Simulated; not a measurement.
# Timings for C5H6N2S: HF and r²SCAN

C5H6N2S (SMILES C=Cc1sncc1N) has 14 atoms, and is taken here as neutral and with spin multiplicity 1. A run at the r²SCAN-D4/def2-SVP level (146 basis functions) took 2.3 s, on 4 threads of an Arm Neoverse V1. Every run below took under ten seconds.

Neighbour distances include: N–S 1.63 Å, C–S 1.74 Å, C–N 1.31 to 1.38 Å, C–C 1.33 to 1.43 Å. Single points, computed with an electronic-structure code. Each one ran with 4 threads of an Arm Neoverse V1.

| Method | Basis | Energy (hartree) | Wall time | Notes |
| --- | --- | --- | --- | --- |
| r²SCAN-D4 | def2-SVP (146 functions) | −701.25561 | 2.3 s | no search from other starts |
| HF | STO-3G (50 functions) | −691.09234 | 0.22 s |  |

No ratio is drawn from the two times, since the runs differ in settings.

The r²SCAN-D4/def2-SVP run was launched with `dft run input.yaml --threads 4 --pin off --max-ram 7830MiB --events-out events.jsonl --progress --plain --runs-dir runs`.

Times are wall-clock times, each measured once on a host shared with other jobs, which makes it rough. The program was a development build of December 2026, and later builds may differ in speed. Unless noted, its times include a search for a lower state from other starts. Results belong to these settings; their convergence is not shown here.
